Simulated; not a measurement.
# The cost of calculations on C7H20GaN

C7H20GaN has 29 atoms, and is taken here with a charge of +1 and with spin multiplicity 2. A run at the B2PLYP/def2-TZVP level (416 basis functions) took 90 s, on 4 threads of an Arm Neoverse V2, building on an earlier run. Every run below took under five minutes.

Neighbour distances include: Ga–N 2.21 Å, Ga–C 2.01 Å, C–N 1.50 Å, C–C 1.53 to 1.54 Å. Single points, run with an electronic-structure code. Settings: def2-TZVP (416 functions); unrestricted; no search from other starts. Each one ran with 4 threads of an Arm Neoverse V2.

| Method | Energy (hartree) | Wall time | Notes |
| --- | --- | --- | --- |
| PBE-D4 | −2257.49876 | 19 s | started from an earlier run |
| PBE0-D4 | −2257.58900 | 49 s |  |
| B2PLYP | −2257.52884 | 90 s | 17 frozen orbitals; started from an earlier run |

No ratio to PBE-D4 is drawn for PBE0-D4 or B2PLYP, because of different settings or a start from an earlier run.

The B2PLYP run was launched with `dft run in.yaml --threads 4 --pin off --events-out ev --progress --plain --max-ram 6963MiB`.

Each time is the wall time of a single run on a host shared with other jobs, which makes it rough. The program was a development build of December 2026, and later builds may differ in speed. The results hold for the settings shown, and need not be converged.
